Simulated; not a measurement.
How long does r²SCAN take for ZrNi2?

The system is a crystal of composition ZrNi2. A relaxation of cell and atoms at the r²SCAN level (6 atoms, 10×10×10 k mesh) finished in 1.8 min, on 1 thread of an Arm Neoverse V1. Every run below took under five minutes.

Starting cell: 6 atoms, space group Fd-3m, edges of 4.890 Å, angles of 60°, 13.78 Å³ per atom. Relaxations of cell and atoms, run with an electronic-structure code. Settings: no spin polarisation.

Method  Basis        k mesh    Relaxed volume (Å³/atom)  Gap (eV)  Wall time  Hardware
PBE     PAW, 420 eV  4×4×4     14.11                     none      19 s       1 thread, Intel Xeon at 2.5 GHz (Skylake/Cascade Lake)
PBEsol  PAW, 420 eV  10×10×10  13.52                     none      60 s       1 thread, Arm Neoverse V1
r²SCAN  PAW, 500 eV  10×10×10  13.77                     none      1.8 min    1 thread, Arm Neoverse V1

No ratio to PBE is drawn for r²SCAN, since the runs differ in hardware and settings.

The r²SCAN run was launched with:
    dft run input.yaml --threads 1 --pin off --max-ram 2560MiB --backend cpu --events-out ev --progress --plain --runs-dir out

Each time is the wall time of a single run on a host shared with other jobs, which makes it rough. The program was a development build of December 2026, and later builds may differ in speed. The results hold for the settings shown, and need not be converged.
